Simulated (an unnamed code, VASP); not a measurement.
# BaAg2Se2: PBEsol and r²SCAN

The system is a crystal of composition BaAg2Se2. A relaxation of cell and atoms at the r²SCAN+U level (5 atoms, 5×5×3 k mesh) took 31 min in VASP, with 1 MPI rank on an Intel Xeon Platinum 8488C (Sapphire Rapids).

Starting cell: 5 atoms, space group P-3m1, edges of 4.477, 4.477 and 7.343 Å, angles of 90°, 90° and 120°, 25.49 Å³ per atom. Relaxation of cell and atoms, run with VASP 6.6.1. Settings: plane waves to 550 eV with PAW (Ag, Ba_sv, Se); a 5×5×3 k mesh; no spin polarisation. r²SCAN+U (U = 4 eV on Ag) took 31 min with 1 MPI rank on an Intel Xeon Platinum 8488C (Sapphire Rapids). Result: relaxed volume 27.14 Å³/atom, gap 1.37 eV.

The time of r²SCAN+U includes a first relaxation with PBE, which took 7.2 min.

Another cell: 5 atoms, space group P-3m1, edges of 4.485, 4.485 and 7.356 Å, angles of 90°, 90° and 120°, 25.62 Å³ per atom. Single point with forces, stress and fields on a grid, computed with the unnamed code. Settings: plane waves to 420 eV with PAW; a 5×5×3 k mesh; no spin polarisation; PBEsol. Result: gap 0.59 eV, pressure −0.6 GPa, largest force 0.234 eV/Å.

Each step of the r²SCAN+U run was launched with `mpirun -np 1 vasp_std > vasp.out`.

Each time is the wall time of a single run on a host shared with other jobs, which makes it rough. The unnamed code was a development build of December 2026. Gaps are read on the k mesh, which can miss the band edges. The results hold for the settings shown, and need not be converged.
